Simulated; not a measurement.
# What PBE0 and CCSD(T) cost for InSnH4F

InSnH4F (SMILES [F][SnH2][InH2]) has 7 atoms, and is taken here as neutral and with spin multiplicity 1. A run at the CCSD(T)/def2-TZVP level (155 basis functions) took 22 s, on 2 threads of an Intel Xeon 6975P-C (Granite Rapids). Every run below took under a minute.

Neighbour distances: In–Sn 2.79 Å, Sn–F 1.96 Å, Sn–H 1.72 Å, In–H 1.73 Å. Single points, computed with an electronic-structure code. Settings: core potential. Each one ran with 2 threads of an Intel Xeon 6975P-C (Granite Rapids).
- PBE0 (def2-TZVPD, 188 functions; also forces): 4.5 s; energy −506.64036 hartree, HOMO–LUMO gap 4.95 eV, dipole 3.21 D
- CCSD(T) (def2-TZVP, 155 functions; 9 frozen orbitals): 22 s; energy −505.27366 hartree, correlation energy −0.89247 hartree

No cost ratio is given, since the runs differ in settings.

The CCSD(T)/def2-TZVP run was launched with `dft run input.yaml --threads 2 --pin off --max-ram 4350MiB --events-out events.jsonl --progress --plain --runs-dir runs`.

Times are wall-clock times, each measured once on a host shared with other jobs, which makes it rough. The times of the program are those of a development build of December 2026. Unless noted, its times include a search for a lower state from other starts. The results hold for the settings shown, and need not be converged.
